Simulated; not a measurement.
# CAlCl2N at 3 levels of theory: results, times and hardware

CAlCl2N has 5 atoms, and is taken here as neutral and with spin multiplicity 3, which need not be its ground state. A run at the PBE0-D4/def2-TZVP level (173 basis functions) finished in 9.5 s, on 4 threads of an Arm Neoverse V1.

Neighbour distances: Al–Cl 2.08 Å, Al–C 1.92 Å, C–N 1.17 Å. Single points, computed with an electronic-structure code. Settings: def2-TZVP (173 functions); unrestricted; no search from other starts. Each one ran with 4 threads of an Arm Neoverse V1.
- PBE-D4 (started from an earlier run): 9.0 s; energy −1255.08981 hartree
- r²SCAN-D4 (started from an earlier run): 17 s; energy −1255.57275 hartree
- PBE0-D4: 9.5 s; energy −1255.18113 hartree

No ratio to PBE-D4 is drawn for r²SCAN-D4 or PBE0-D4, because of different settings or a start from an earlier run.

The PBE0-D4 run was launched with `dft run in.yaml --threads 4 --pin off --events-out ev --progress --plain --max-ram 3916MiB`.

Each time is the wall time of a single run on a host shared with other jobs, which makes it rough. The times of the program are those of a development build of December 2026. The results hold for the settings shown, and need not be converged.
